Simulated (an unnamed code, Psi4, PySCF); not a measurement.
# GaF: results and run times by method

GaF has 2 atoms, and is taken here with a charge of +1 and with spin multiplicity 2. A run at the CCSDT(Q)/cc-pVDZ level (41 basis functions) took 64 s in the unnamed code, on 1 thread of an Intel Xeon at 2.5 GHz.

Neighbour distances: Ga–F 1.76 Å. Single points, run with the unnamed code. Settings: unrestricted.

| Method | Basis | Energy (hartree) | Correlation energy (hartree) | Wall time | Hardware | Notes |
| --- | --- | --- | --- | --- | --- | --- |
| PBE | cc-pVDZ (41 functions) | −2023.95661 | – | 6.6 s | 1 thread, Intel Xeon at 2.5 GHz |  |
| r²SCAN | cc-pVDZ (41 functions) | −2024.28316 | – | 11 s | 1 thread, Intel Xeon at 2.5 GHz |  |
| HF | cc-pVDZ (41 functions) | −2022.37058 | – | 7.6 s | 1 thread, Intel Xeon at 2.5 GHz |  |
| B3LYP | cc-pVDZ (41 functions) | −2024.38720 | – | 9.5 s | 1 thread, Intel Xeon at 2.5 GHz |  |
| PBE0 | cc-pVDZ (41 functions) | −2023.99089 | – | 8.6 s | 1 thread, Intel Xeon at 2.5 GHz |  |
| ωB97M-V | cc-pVDZ (41 functions) | −2024.21350 | – | 21 s | 1 thread, Intel Xeon at 2.5 GHz |  |
| B2PLYP | cc-pVDZ (41 functions) | −2023.86190 | – | 12 s | 1 thread, Intel Xeon at 2.5 GHz | 15 frozen orbitals |
| MP2 | 6-31G* (50 functions) | −2022.56312 | −0.44350 | 2.7 s | 1 thread, Arm Neoverse V1 | no frozen orbitals; also forces |
| RPA@PBE | cc-pVDZ (41 functions) | −2022.68047 | −0.34662 | 10 s | 1 thread, Intel Xeon at 2.5 GHz | 15 frozen orbitals |
| CCSD(T) | cc-pVDZ (41 functions) | −2022.59844 | −0.22786 | 34 s | 1 thread, Intel Xeon at 2.5 GHz | 15 frozen orbitals |
| CCSD(T) | cc-pVTZ (73 functions) | −2022.77608 | −0.29749 | 17 s | 1 thread, Arm Neoverse V1 | 15 frozen orbitals; also forces |
| CCSDT(Q) | cc-pVDZ (41 functions) | −2022.59981 | −0.22923 | 64 s | 1 thread, Intel Xeon at 2.5 GHz | 15 frozen orbitals |

No ratio to PBE/cc-pVDZ is drawn for the higher levels, because of different hardware or settings or searches for a lower state. CCSDT(Q)/cc-pVDZ lies 1.37 millihartree below CCSD(T)/cc-pVDZ. A busy host probably lengthened several of these runs.

Another geometry was used too. Neighbour distances: Ga–F 1.79 Å. Single points, run with Psi4 1.11. Settings: def2-TZVPPD (94 functions); unrestricted. Hardware for each run: 1 thread of an Intel Xeon at 2.5 GHz (Skylake/Cascade Lake).

| Method | Energy (hartree) | Correlation energy (hartree) | Notes |
| --- | --- | --- | --- |
| PBE | −2024.03352 | – | also forces |
| r²SCAN | −2024.36078 | – | also forces |
| HF | −2022.44671 | – | also forces |
| HSE06 | −2024.07206 | – |  |
| DSD-PBEP86 | −2023.48388 | – | 10 frozen orbitals; density fitting for correlation |
| MP2 | −2022.87104 | −0.42433 | 10 frozen orbitals |
| MP3 | −2022.85011 | −0.40339 | 10 frozen orbitals |
| CCSD(T) | −2022.87966 | −0.43295 | 10 frozen orbitals |

MP2 gives 98 % of the correlation energy of CCSD(T).

Another geometry was used too. Neighbour distances: Ga–F 1.80 Å. Single points, computed with PySCF 2.14.0. Settings: unrestricted.

| Method | Basis | Energy (hartree) | Correlation energy (hartree) | Hardware | Notes |
| --- | --- | --- | --- | --- | --- |
| PBE | def2-TZVPPD (94 functions) | −2024.03298 | – | 1 thread, Arm Neoverse V2 |  |
| r²SCAN | STO-3G (23 functions) | −2000.41723 | – | 1 thread, Arm Neoverse V1 |  |
| HF | STO-3G (23 functions) | −1998.77961 | – | 1 thread, Intel Xeon 6975P-C (Granite Rapids) |  |
| B3LYP | STO-3G (23 functions) | −2000.35533 | – | 1 thread, Arm Neoverse V1 |  |
| B2PLYP | STO-3G (23 functions) | −1999.96935 | – | 1 thread, Arm Neoverse V1 | 10 frozen orbitals |
| MP2 | STO-3G (23 functions) | −1998.85869 | −0.07908 | 1 thread, Arm Neoverse V1 | 10 frozen orbitals |
| CISD | STO-3G (23 functions) | −1998.86825 | −0.08864 | 1 thread, Arm Neoverse V1 | 10 frozen orbitals |
| CCSD(T) | STO-3G (23 functions) | −1998.88567 | −0.10606 | 1 thread, Arm Neoverse V1 | 10 frozen orbitals |
| CCSDT | STO-3G (23 functions) | −1998.88461 | −0.10500 | 1 thread, Arm Neoverse V1 | 10 frozen orbitals |

CCSDT/STO-3G lies 1.06 millihartree above CCSD(T)/STO-3G.

Neighbour distances: Ga–F 1.79 Å. Single points, computed with the unnamed code. Settings: unrestricted.

| Method | Basis | Energy (hartree) | Wall time | Hardware | Notes |
| --- | --- | --- | --- | --- | --- |
| PBE | def2-TZVPPD (94 functions) | −2024.03352 | 4.5 s | 1 thread, Arm Neoverse V2 |  |
| full CI | STO-3G (23 functions) | −1998.88712 | 2.5 s | 1 thread, Arm Neoverse V1 | 10 frozen orbitals |

No cost ratio is given, since the runs differ in hardware and settings.

The CCSDT(Q)/cc-pVDZ run was launched with `dft run in.yaml --threads 1 --pin off --events-out ev --progress --plain --max-ram 2393MiB`.

Times are wall-clock times, each measured once on a shared host, where other jobs can slow it. The unnamed code was a development build of December 2026, and later builds may differ in speed. Unless noted, its times include a search for a lower state from other starts. Results belong to these settings; their convergence is not shown here.
